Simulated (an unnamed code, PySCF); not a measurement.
# C5H2BrN3 at 4 levels of theory: results, times and hardware

C5H2BrN3 (SMILES N#Cc1cnc(Br)nc1) has 11 atoms, and is taken here as neutral and with spin multiplicity 1. A run at the CCSD(T)/def2-SVP level (154 basis functions) took 95 s in the unnamed code, on 2 threads of an Intel Xeon at 2.7 GHz.

Neighbour distances: C–Br 1.88 Å, C–N 1.16 to 1.32 Å, C–C 1.40 to 1.43 Å, C–H 1.10 Å. Single points, run with the unnamed code. Each one ran with 2 threads of an Intel Xeon at 2.7 GHz.
- MP2 (def2-TZVPP, 324 functions; 17 frozen orbitals): 26 s; energy −2927.97886 hartree, correlation energy −1.60452 hartree
- CCSD(T) (def2-SVP, 154 functions; 17 frozen orbitals): 95 s; energy −2927.05652 hartree, correlation energy −1.40199 hartree

No cost ratio is given, since the runs differ in settings.

Another geometry was used too. Neighbour distances: C–Br 1.87 Å, C–N 1.15 to 1.32 Å, C–C 1.40 to 1.41 Å, C–H 1.08 Å. TDDFT calculation with polarisability and fields on a grid, computed with PySCF 2.14.0 (with in-house routines). Settings: def2-SVPD (217 functions); density fitting; B3LYP (8 singlets and 3 triplets). Result: lowest singlet excitation 4.02 eV, HOMO–LUMO gap 5.24 eV.

Neighbour distances: C–Br 1.87 Å, C–N 1.15 to 1.32 Å, C–C 1.40 to 1.41 Å, C–H 1.08 Å. Single point, computed with the unnamed code. Settings: def2-SVP (154 functions); no search from other starts. r²SCAN-D4 took 3.6 s on 2 threads of an Intel Xeon at 2.7 GHz. Result: energy −2929.33476 hartree, HOMO–LUMO gap 3.73 eV.

The CCSD(T)/def2-SVP run was launched with `dft run input.yaml --threads 2 --pin off --max-ram 5220MiB --events-out events.jsonl --progress --plain --runs-dir runs`.

Times are wall-clock times, each measured once on a shared host, where other jobs can slow it. The unnamed code was a development build of December 2026, and later builds may differ in speed. Unless noted, its times include a search for a lower state from other starts. The results hold for the settings shown, and need not be converged.
